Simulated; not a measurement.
# Timings for TaRh: PBEsol and r²SCAN

The system is a crystal of composition TaRh. A relaxation of cell and atoms at the r²SCAN level (4 atoms, 10×14×10 k mesh) took 9.5 min, on 1 thread of an Arm Neoverse N1. Every run below took under ten minutes.

Starting cell: 4 atoms, space group Pmma, edges of 4.612, 2.811 and 4.844 Å, angles of 90°, 15.70 Å³ per atom. Relaxation of cell and atoms, run with an electronic-structure code. Settings: plane waves to 500 eV with PAW; a 10×14×10 k mesh; no spin polarisation. r²SCAN took 9.5 min on 1 thread of an Arm Neoverse N1. Result: relaxed volume 15.72 Å³/atom, no gap.

Starting cell: 4 atoms, space group Pmma, edges of 4.578, 2.841 and 4.930 Å, angles of 90°, 16.03 Å³ per atom. Relaxation of cell and atoms, computed with an electronic-structure code. Settings: plane waves to 420 eV with PAW; a 4×8×4 k mesh; no spin polarisation. PBEsol took 37 s on 1 thread of an Arm Neoverse V1. Result: relaxed volume 15.45 Å³/atom, no gap.

The r²SCAN run was launched with `dft run input.yaml --threads 1 --pin off --max-ram 2560MiB --backend cpu --events-out ev --progress --plain --runs-dir out`.

Times are wall-clock times, each measured once on a shared host, where other jobs can slow it. The program was a development build of December 2026, and later builds may differ in speed. The results hold for the settings shown, and need not be converged.
